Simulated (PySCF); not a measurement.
# C4H7F3GeS at 2 levels of theory: results, times and hardware

C4H7F3GeS (SMILES FC(F)(F)SC1[CH2][GeH2][CH2]1) has 16 atoms, and is taken here as neutral and with spin multiplicity 1. An NMR calculation at the PBE0/pcSseg-1 level (219 basis functions) took 90 s in PySCF, on 1 thread of an Intel Xeon at 2.5 GHz. Every run below took under five minutes.

Neighbour distances include: Ge–C 1.98 Å, C–S 1.80 to 1.83 Å, C–F 1.33 Å, C–C 1.54 Å. NMR calculations, computed with PySCF 2.14.0 (with in-house routines). Settings: pcSseg-1 (219 functions); density fitting. Hardware for each run: 1 thread of an Intel Xeon at 2.5 GHz.

| Method | Mean C shielding (ppm) | Mean H shielding (ppm) | HOMO–LUMO gap (eV) | Wall time | Notes |
| --- | --- | --- | --- | --- | --- |
| KT3 | 122.5 | 28.31 | 5.06 | 2.2 min |  |
| PBE0 | 125.8 | 28.18 | 7.35 | 90 s | continuum solvent, dimethylsulfoxide |

No cost ratio is given, since the runs differ in settings.

Times are wall-clock times, each measured once on a shared host, where other jobs can slow it. The results hold for the settings shown, and need not be converged.
